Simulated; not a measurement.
# How long does CCSD(T) take for C4H8O?

C4H8O (SMILES C=CC(C)O) has 13 atoms, and is taken here as neutral and with spin multiplicity 1. A run at the CCSD(T)/def2-TZVPP level (267 basis functions) finished in 3.6 min, on 4 threads of an Arm Neoverse V1. Every run below took under five minutes.

Neighbour distances: C–O 1.42 Å, C–C 1.33 to 1.51 Å, O–H 0.96 Å, C–H 1.08 to 1.10 Å. Single points, run with an electronic-structure code. Each one ran with 4 threads of an Arm Neoverse V1.

| Method | Basis | Energy (hartree) | Correlation energy (hartree) | HOMO–LUMO gap (eV) | Dipole (D) | Wall time | Notes |
| --- | --- | --- | --- | --- | --- | --- | --- |
| LDA | def2-TZVPP (267 functions) | −230.50191 | – | 5.05 | – | 1.3 s |  |
| revPBE-D4 | def2-TZVPP (267 functions) | −232.48378 | – | 5.16 | – | 2.2 s |  |
| B97M-V | def2-TZVPP (267 functions) | −232.50914 | – | 5.82 | – | 9.5 s |  |
| r²SCAN-D4 | def2-TZVPP (267 functions) | −232.39274 | – | 5.69 | 1.38 | 4.9 s | also forces |
| HSE06-D4 | def2-TZVPP (267 functions) | −232.24504 | – | 6.79 | – | 3.1 s |  |
| LC-ωPBE | def2-TZVPP (267 functions) | −232.38178 | – | 12.67 | – | 2.6 s |  |
| PBE0-D4 | def2-TZVPP (267 functions) | −232.25875 | – | 7.58 | – | 2.8 s |  |
| PBE-QIDH | def2-TZVPP (267 functions) | −232.21885 | – | – | – | 6.5 s | 5 frozen orbitals |
| MP2 | def2-QZVPP (525 functions) | −232.04522 | −0.97777 | – | – | 38 s | 5 frozen orbitals |
| RPA@PBE | def2-TZVPP (267 functions) | −232.50160 | −1.49449 | – | – | 6.0 s | 5 frozen orbitals |
| CCSD(T) | def2-TZVPP (267 functions) | −232.05276 | −0.99610 | – | – | 3.6 min | 5 frozen orbitals |

At the same numerical settings on the same kind of machine, PBE-QIDH/def2-TZVPP took about 5.0 times as long as LDA/def2-TZVPP, RPA@PBE/def2-TZVPP about 4.6 times and CCSD(T)/def2-TZVPP about 160 times. No ratio to LDA/def2-TZVPP is drawn for r²SCAN-D4/def2-TZVPP or MP2/def2-QZVPP, since the runs differ in settings.

The CCSD(T)/def2-TZVPP run was launched with `dft run in.yaml --threads 4 --pin off --events-out ev --progress --plain --max-ram 10444MiB`.

Times are wall-clock times, each measured once on a shared host, where other jobs can slow it. The program was a development build of December 2026, and later builds may differ in speed. Unless noted, its times include a search for a lower state from other starts. Results belong to these settings; their convergence is not shown here.
